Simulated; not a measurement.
# Timings for C6In: PBE, CCSD(T) and more

C6In has 7 atoms, and is taken here with a charge of +1 and with spin multiplicity 1. A run at the CCSD(T)/def2-TZVPP level (236 basis functions) took 6.4 min, on 4 threads of an Arm Neoverse V2, building on an earlier run. Every run below took under ten minutes.

Neighbour distances: In–C 2.59 Å, C–C 1.26 to 1.53 Å. Single points, computed with an electronic-structure code. Settings: no search from other starts. Each run used 4 threads of an Arm Neoverse V2.

| Method | Basis | Energy (hartree) | Correlation energy (hartree) | HOMO–LUMO gap (eV) | Wall time | Notes |
| --- | --- | --- | --- | --- | --- | --- |
| PBE-D4 | def2-TZVP (236 functions) | −417.97928 | – | 0.88 | 2.6 s | core potential; started from an earlier run; also forces |
| r²SCAN-D4 | def2-TZVP (236 functions) | −418.18097 | – | 1.35 | 4.0 s | core potential; started from an earlier run |
| HF | STO-3G (57 functions) | −5906.65697 | – | 7.47 | 0.30 s |  |
| HSE06-D4 | def2-TZVP (236 functions) | −417.95269 | – | 2.40 | 3.4 s | core potential; started from an earlier run |
| PBE0-D4 | def2-TZVP (236 functions) | −417.96542 | – | 3.17 | 3.2 s | core potential; started from an earlier run |
| r²SCANh-D4 | def2-TZVP (236 functions) | −418.14929 | – | 2.20 | 4.8 s | core potential; started from an earlier run |
| PBE-QIDH | def2-TZVP (236 functions) | −417.69695 | – | – | 5.5 s | 10 frozen orbitals; core potential; started from an earlier run |
| MP2 | def2-TZVP (236 functions) | −417.02517 | −1.10113 | – | 3.7 s | 10 frozen orbitals; core potential; started from an earlier run |
| CCSD(T) | def2-TZVPP (236 functions) | −417.08827 | −1.16423 | – | 6.4 min | 10 frozen orbitals; core potential; started from an earlier run |

No ratio to PBE-D4/def2-TZVP is drawn for the higher levels, since the runs differ in settings.

The CCSD(T)/def2-TZVPP run was launched with `dft run in.yaml --threads 4 --pin off --events-out ev --progress --plain --max-ram 4787MiB`.

Each time is the wall time of a single run on a host shared with other jobs, which makes it rough. The program was a development build of December 2026, and later builds may differ in speed. The results hold for the settings shown, and need not be converged.
